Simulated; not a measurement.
# Timings for WHO2: PBE, CCSDT(Q) and more

WHO2 has 4 atoms, and is taken here with a charge of +1 and with spin multiplicity 3, which need not be its ground state. A run at the CCSDT(Q)/def2-SVP level (65 basis functions) finished in 34 s, on one NVIDIA H100 GPU and 2 threads of an AMD EPYC 7R13 (Zen 3). Every run below took under a minute.

Neighbour distances: W–O 1.70 Å, W–H 1.73 Å. Single points, computed with an electronic-structure code. Settings: def2-SVP (65 functions); unrestricted; core potential.

| Method | Energy (hartree) | Correlation energy (hartree) | Wall time | Hardware | Notes |
| --- | --- | --- | --- | --- | --- |
| BLYP | −217.63336 | – | 16 s | 1 thread, AMD EPYC 7R13 (Zen 3) |  |
| PBE | −217.54016 | – | 17 s | 1 thread, AMD EPYC 7R13 (Zen 3) |  |
| r²SCAN | −217.60120 | – | 20 s | 1 thread, AMD EPYC 7R13 (Zen 3) |  |
| HF | −216.18889 | – | 4.9 s | 1 thread, AMD EPYC 7R13 (Zen 3) |  |
| B3LYP | −217.65166 | – | 8.5 s | 1 thread, AMD EPYC 7R13 (Zen 3) |  |
| PBE0 | −217.45212 | – | 8.0 s | 1 thread, AMD EPYC 7R13 (Zen 3) |  |
| ωB97M-V | −217.47379 | – | 31 s | 1 thread, AMD EPYC 7R13 (Zen 3) |  |
| B2PLYP | −217.30197 | – | 15 s | 1 thread, AMD EPYC 7R13 (Zen 3) | 6 frozen orbitals |
| RPA@PBE | −216.94173 | −0.85811 | 18 s | 1 thread, AMD EPYC 7R13 (Zen 3) | 6 frozen orbitals |
| CCSD(T) | −216.74058 | −0.55169 | 29 s | 1 thread, AMD EPYC 7R13 (Zen 3) | 6 frozen orbitals |
| CCSDT(Q) | −216.74720 | −0.55830 | 34 s | 1 × NVIDIA H100 + 2 threads, AMD EPYC 7R13 (Zen 3) | 6 frozen orbitals |

No ratio to PBE is drawn for the higher levels, because of different hardware or searches for a lower state. ⟨S²⟩ of the unrestricted determinant reaches 2.34, against 2.00 for a pure spin state. CCSDT(Q) lies 6.62 millihartree below CCSD(T). The T1 diagnostic reaches 0.065, so coupled cluster is less dependable here than usual.

The CCSDT(Q) run was launched with `dft run in.yaml --threads 2 --pin off --events-out ev --progress --plain --max-ram 24576MiB --backend cuda --devices 0, --max-vram 18GiB`.

Each time is the wall time of a single run on a shared host, where other jobs can slow it. Other jobs may have used the GPU too. The times of the program are those of a development build of December 2026. Unless noted, its times include a search for a lower state from other starts. The results hold for the settings shown, and need not be converged.
